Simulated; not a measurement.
# What MP2 and CCSD(T) cost for C5H7BO3

C5H7BO3 has 16 atoms, and is taken here as neutral and with spin multiplicity 1. A run at the CCSD(T)/def2-SVP level (161 basis functions) finished in 3.0 min, on 2 threads of an Arm Neoverse V1. Every run below took under five minutes.

Neighbour distances include: C–O 1.20 to 1.45 Å, C–C 1.38 to 1.55 Å, B–C 1.62 to 1.92 Å, C–H 1.10 to 1.11 Å. Single points, run with an electronic-structure code. Hardware for each run: 2 threads of an Arm Neoverse V1.

| Method | Basis | Energy (hartree) | Correlation energy (hartree) | Wall time | Notes |
| --- | --- | --- | --- | --- | --- |
| MP2 | def2-TZVPP (377 functions) | −444.40866 | −1.61138 | 41 s | 9 frozen orbitals |
| CCSD(T) | def2-SVP (161 functions) | −443.68502 | −1.40209 | 3.0 min | 9 frozen orbitals |

No ratio is drawn from the two times, since the runs differ in settings.

The CCSD(T)/def2-SVP run was launched with `dft run input.yaml --threads 2 --pin off --max-ram 5220MiB --events-out events.jsonl --progress --plain --runs-dir runs`.

Each time is the wall time of a single run on a shared host, where other jobs can slow it. The times of the program are those of a development build of December 2026. Unless noted, its times include a search for a lower state from other starts. The results hold for the settings shown, and need not be converged.
